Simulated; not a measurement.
# C2H6BNO3 at 11 levels of theory: results, times and hardware

C2H6BNO3 has 13 atoms, and is taken here as neutral and with spin multiplicity 1. A run at the CCSD(T)/def2-TZVPP level (301 basis functions) finished in 4.8 min, on 4 threads of an AMD EPYC 9R45 (Zen 5). Every run below took under five minutes.

Neighbour distances include: C–N 1.15 Å, B–O 1.37 Å, C–C 1.45 Å, O–H 0.96 Å. No bond of normal length joins C2H3N and BH3O3, which come within 3.09 Å. Single points, computed with an electronic-structure code. Each one ran with 4 threads of an AMD EPYC 9R45 (Zen 5).

| Method | Basis | Energy (hartree) | Correlation energy (hartree) | HOMO–LUMO gap (eV) | Dipole (D) | Wall time | Notes |
| --- | --- | --- | --- | --- | --- | --- | --- |
| LDA | def2-TZVPP (301 functions) | −382.34123 | – | 6.65 | – | 0.70 s |  |
| BLYP-D4 | def2-TZVPP (301 functions) | −385.34083 | – | 6.66 | – | 1.0 s |  |
| B97M-V | def2-TZVPP (301 functions) | −385.35114 | – | 7.52 | – | 3.6 s |  |
| r²SCAN-D4 | def2-TZVPP (301 functions) | −385.21249 | – | 7.37 | 4.88 | 1.9 s | also forces |
| HSE06-D4 | def2-TZVPP (301 functions) | −384.96510 | – | 8.70 | – | 1.6 s |  |
| PBE0-D4 | def2-TZVPP (301 functions) | −384.98438 | – | 9.48 | – | 1.4 s |  |
| r²SCANh-D4 | def2-TZVPP (301 functions) | −385.19091 | – | 8.43 | – | 2.1 s |  |
| PBE-QIDH | def2-TZVPP (301 functions) | −384.92872 | – | – | – | 2.8 s | 7 frozen orbitals |
| MP2 | def2-QZVPP (579 functions) | −384.73730 | −1.42783 | – | – | 12 s | 7 frozen orbitals |
| RPA@PBE | def2-TZVPP (301 functions) | −385.28143 | −2.05991 | – | – | 2.7 s | 7 frozen orbitals |
| CCSD(T) | def2-TZVPP (301 functions) | −384.69800 | −1.40612 | – | – | 4.8 min | 7 frozen orbitals |

On like hardware and at like settings, PBE-QIDH/def2-TZVPP took about 2.8 times as long as BLYP-D4/def2-TZVPP, RPA@PBE/def2-TZVPP about 2.7 times and CCSD(T)/def2-TZVPP about 290 times. No ratio to BLYP-D4/def2-TZVPP is drawn for r²SCAN-D4/def2-TZVPP or MP2/def2-QZVPP, since the runs differ in settings.

The CCSD(T)/def2-TZVPP run was launched with `dft run in.yaml --threads 4 --pin off --events-out ev --progress --plain --max-ram 11315MiB`.

Times are wall-clock times, each measured once on a shared host, where other jobs can slow it. The times of the program are those of a development build of December 2026. Unless noted, its times include a search for a lower state from other starts. Results belong to these settings; their convergence is not shown here.
